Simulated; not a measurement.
# How long does r²SCAN take for LiBTe?

LiBTe (SMILES [Li][Te]#B) has 3 atoms, and is taken here as neutral and with spin multiplicity 1. A run at the r²SCAN-D4/def2-SVP level (49 basis functions) took 0.68 s, on 1 thread of an Intel Xeon 6975P-C (Granite Rapids). Every run below took under ten seconds.

Neighbour distances: B–Te 1.97 Å, Li–Te 2.48 Å. Single points, run with an electronic-structure code. Each one ran with 1 thread of an Intel Xeon 6975P-C (Granite Rapids).
- r²SCAN-D4 (def2-SVP, 49 functions; no search from other starts; core potential): 0.68 s; energy −300.36681 hartree, HOMO–LUMO gap 2.27 eV
- HF (STO-3G, 37 functions): 0.22 s; energy −6578.73784 hartree

No ratio is drawn from the two times, since the runs differ in settings.

The r²SCAN-D4/def2-SVP run was launched with `dft run input.yaml --threads 1 --pin off --max-ram 2610MiB --events-out events.jsonl --progress --plain --runs-dir runs`.

Each time is the wall time of a single run on a shared host, where other jobs can slow it. The times of the program are those of a development build of December 2026. Unless noted, its times include a search for a lower state from other starts. The results hold for the settings shown, and need not be converged.
